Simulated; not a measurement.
# C3HSi at 2 levels of theory: results, times and hardware

C3HSi (SMILES C1=C2[Si+]=C12) has 5 atoms, and is taken here with a charge of +1 and with spin multiplicity 3, which need not be its ground state. A run at the PBE0/def2-TZVPD level (163 basis functions) took 27 s, on 1 thread of an Arm Neoverse V1. Every run below took under a minute.

Neighbour distances: Si–C 1.92 Å, C–C 1.36 to 1.52 Å, C–H 1.10 Å. Single point, run with an electronic-structure code. Settings: def2-TZVPD (163 functions); unrestricted. PBE0 took 27 s on 1 thread of an Arm Neoverse V1. Result: energy −403.62770 hartree.

Another geometry was used too. Neighbour distances: Si–C 1.95 Å, C–C 1.36 to 1.58 Å, C–H 1.07 Å. Single point, run with an electronic-structure code. Settings: def2-SVP (65 functions); unrestricted; no search from other starts. r²SCAN-D4 took 3.6 s on 1 thread of an Arm Neoverse V1. Result: energy −403.56439 hartree.

The PBE0/def2-TZVPD run was launched with `dft run input.yaml --threads 1 --pin off --max-ram 2610MiB --events-out events.jsonl --progress --plain --runs-dir runs`.

Each time is the wall time of a single run on a shared host, where other jobs can slow it. The times of the program are those of a development build of December 2026. Unless noted, its times include a search for a lower state from other starts. The results hold for the settings shown, and need not be converged.
